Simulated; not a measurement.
# C3H9GaGeO: results and run times by method

C3H9GaGeO has 15 atoms, and is taken here as neutral and with spin multiplicity 1. A run at the CCSD(T)/def2-SVP level (165 basis functions) took 3.7 min, on 2 threads of an Intel Xeon at 2.5 GHz (Skylake/Cascade Lake). Every run below took under five minutes.

Neighbour distances include: Ga–O 1.88 Å, Ge–C 1.92 Å, Ga–C 1.97 Å, C–O 1.32 Å. Single points, computed with an electronic-structure code. Each run used 2 threads of an Intel Xeon at 2.5 GHz (Skylake/Cascade Lake).

| Method | Basis | Energy (hartree) | Correlation energy (hartree) | Wall time | Notes |
| --- | --- | --- | --- | --- | --- |
| MP2 | def2-TZVPP (346 functions) | −4193.62722 | −1.23837 | 62 s | 22 frozen orbitals |
| CCSD(T) | def2-SVP (165 functions) | −4192.78145 | −1.12713 | 3.7 min | 22 frozen orbitals |

No ratio is drawn from the two times, since the runs differ in settings.

Another geometry was used too. Neighbour distances include: Ga–O 1.76 Å, Ge–C 1.93 Å, Ga–C 2.03 Å, C–O 1.33 Å. Single point, run with an electronic-structure code. Settings: def2-SVP (165 functions); no search from other starts. r²SCAN-D4 took 8.4 s on 2 threads of an Intel Xeon at 2.5 GHz (Skylake/Cascade Lake). Result: energy −4196.02554 hartree, HOMO–LUMO gap 4.18 eV.

The CCSD(T)/def2-SVP run was launched with `dft run input.yaml --threads 2 --pin off --max-ram 5220MiB --events-out events.jsonl --progress --plain --runs-dir runs`.

Each time is the wall time of a single run on a shared host, where other jobs can slow it. The times of the program are those of a development build of December 2026. Unless noted, its times include a search for a lower state from other starts. Results belong to these settings; their convergence is not shown here.
